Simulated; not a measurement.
# How long does CCSDT(Q) take for SiPH2?

SiPH2 has 4 atoms, and is taken here as neutral and with spin multiplicity 4, which need not be its ground state. A run at the CCSDT(Q)/cc-pVTZ level (96 basis functions) finished in 24 s, on one NVIDIA H100 GPU and 2 threads of an AMD EPYC 7R13 (Zen 3). Every run below took under five minutes.

Neighbour distances: Si–P 2.06 Å, Si–H 1.49 Å. Single points, computed with an electronic-structure code. Settings: unrestricted.

| Method | Basis | Energy (hartree) | Correlation energy (hartree) | Dipole (D) | Wall time | Hardware | Notes |
| --- | --- | --- | --- | --- | --- | --- | --- |
| BLYP | cc-pVTZ (96 functions) | −631.91388 | – | – | 2.2 s | 1 × NVIDIA H100 + 2 threads, AMD EPYC 7R13 (Zen 3) |  |
| PBE | cc-pVTZ (96 functions) | −631.61100 | – | – | 3.1 s | 1 × NVIDIA H100 + 2 threads, AMD EPYC 7R13 (Zen 3) |  |
| r²SCAN | cc-pVTZ (96 functions) | −631.87286 | – | 0.01 | 3.7 s | 1 × NVIDIA H100 + 2 threads, AMD EPYC 7R13 (Zen 3) | also forces |
| HF | cc-pVTZ (96 functions) | −630.75726 | – | – | 1.1 s | 1 thread, AMD EPYC 7R13 (Zen 3) |  |
| B3LYP | cc-pVTZ (96 functions) | −631.96047 | – | – | 3.5 s | 1 × NVIDIA H100 + 2 threads, AMD EPYC 7R13 (Zen 3) |  |
| PBE0 | cc-pVTZ (96 functions) | −631.67244 | – | 0.04 | 3.9 s | 1 × NVIDIA H100 + 2 threads, AMD EPYC 7R13 (Zen 3) | also forces |
| ωB97M-V | cc-pVTZ (96 functions) | −631.86834 | – | 0.16 | 5.5 s | 1 × NVIDIA H100 + 2 threads, AMD EPYC 7R13 (Zen 3) | also forces |
| B2PLYP | cc-pVTZ (96 functions) | −631.67286 | – | – | 2.1 s | 1 × NVIDIA H100 + 2 threads, AMD EPYC 7R13 (Zen 3) | 10 frozen orbitals |
| RPA@PBE | cc-pVTZ (96 functions) | −631.16099 | −0.42785 | – | 2.5 s | 1 × NVIDIA H100 + 2 threads, AMD EPYC 7R13 (Zen 3) | 10 frozen orbitals |
| CCSD(T) | cc-pVTZ (96 functions) | −631.01196 | −0.25468 | – | 5.5 s | 1 × NVIDIA H100 + 2 threads, AMD EPYC 7R13 (Zen 3) | 10 frozen orbitals; also forces |
| CCSD(T) | def2-QZVPP (200 functions) | −631.03798 | −0.27056 | – | 19 s | 4 threads, Arm Neoverse V1 | 10 frozen orbitals |
| CCSDT | cc-pVDZ (46 functions) | −630.93565 | −0.20472 | – | 87 s | 1 thread, Arm Neoverse V1 | 10 frozen orbitals; also forces |
| CCSDT(Q) | cc-pVTZ (96 functions) | −631.01410 | −0.25682 | – | 24 s | 1 × NVIDIA H100 + 2 threads, AMD EPYC 7R13 (Zen 3) | 10 frozen orbitals |

No ratio to PBE/cc-pVTZ is drawn for the higher levels, because of different hardware or settings or searches for a lower state. CCSDT(Q)/cc-pVTZ lies 2.14 millihartree below CCSD(T)/cc-pVTZ.

The CCSDT(Q)/cc-pVTZ run was launched with `dft run in.yaml --threads 2 --pin off --events-out ev --progress --plain --max-ram 15360MiB --backend cuda --devices 0, --max-vram 18GiB`.

Times are wall-clock times, each measured once on a shared host, where other jobs can slow it. Other jobs may have used the GPU too. The program was a development build of December 2026, and later builds may differ in speed. Unless noted, its times include a search for a lower state from other starts. Results belong to these settings; their convergence is not shown here.
